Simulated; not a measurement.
# CH4BMgO at 6 levels of theory: results, times and hardware

CH4BMgO has 8 atoms, and is taken here with a charge of +1 and with spin multiplicity 1. A run at the CCSD(T)/def2-TZVPP level (181 basis functions) needed 18 s, on 2 threads of an Intel Xeon 6975P-C (Granite Rapids). Every run below took under a minute.

Neighbour distances include: Mg–O 2.02 Å, Mg–C 2.63 Å, Mg–B 2.24 Å, C–O 1.48 Å. Single points, computed with an electronic-structure code. Settings: def2-TZVPP (181 functions). Hardware for each run: 2 threads of an Intel Xeon 6975P-C (Granite Rapids).

| Method | Energy (hartree) | Correlation energy (hartree) | HOMO–LUMO gap (eV) | Wall time | Notes |
| --- | --- | --- | --- | --- | --- |
| PBE-D4 | −340.13837 | – | – | 0.95 s |  |
| r²SCAN-D4 | −340.32898 | – | – | 1.8 s |  |
| B3LYP-D4 | −340.47212 | – | – | 1.4 s |  |
| PBE0-D4 | −340.16765 | – | 4.28 | 1.4 s |  |
| ωB97M-V | −340.36705 | – | – | 3.8 s |  |
| CCSD(T) | −339.89229 | −0.74486 | – | 18 s | 4 frozen orbitals |

On like hardware and at like settings, ωB97M-V took about 2.1 times as long as r²SCAN-D4, and CCSD(T) about 9.7 times.

The CCSD(T) run was launched with `dft run in.yaml --threads 2 --pin off --events-out ev --progress --plain --max-ram 4352MiB`.

Each time is the wall time of a single run on a host shared with other jobs, which makes it rough. The times of the program are those of a development build of December 2026. Unless noted, its times include a search for a lower state from other starts. The results hold for the settings shown, and need not be converged.
